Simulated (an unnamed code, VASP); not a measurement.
# Li2HfO3: PBEsol and r²SCAN

The system is a crystal of composition Li2HfO3. A relaxation of cell and atoms at the r²SCAN+rVV10 level (6 atoms, 12×12×4 k mesh) finished in 2.9 min in the unnamed code, on 2 threads of an Intel Xeon at 2.5 GHz (Skylake/Cascade Lake).

Starting cell: 6 atoms, space group P-3m1, edges of 3.206, 3.206 and 7.566 Å, angles of 90°, 90° and 120°, 11.23 Å³ per atom. Relaxation of cell and atoms, computed with the unnamed code. Further output: fields on a grid. Settings: plane waves to 500 eV with PAW; a 12×12×4 k mesh; no spin polarisation. r²SCAN+rVV10 took 2.9 min on 2 threads of an Intel Xeon at 2.5 GHz (Skylake/Cascade Lake). Result: relaxed volume 10.81 Å³/atom, gap 1.84 eV.

The cell is the same as at the start above. Single point with forces and stress, run with VASP 6.6.1. Settings: plane waves to 750 eV with PAW (Hf_pv, Li_sv, O); a 9×9×4 k mesh; no spin polarisation. PBEsol result: gap 1.23 eV, pressure −1.5 GPa, largest force 0.196 eV/Å.

The r²SCAN+rVV10 run was launched with `dft run input.yaml --threads 2 --pin off --max-ram 2211MiB --backend cpu --events-out ev --progress --plain --runs-dir out`.

Times are wall-clock times, each measured once on a host shared with other jobs, which makes it rough. The unnamed code was a development build of December 2026, and later builds may differ in speed. Gaps are read on the k mesh, which can miss the band edges. The results hold for the settings shown, and need not be converged.
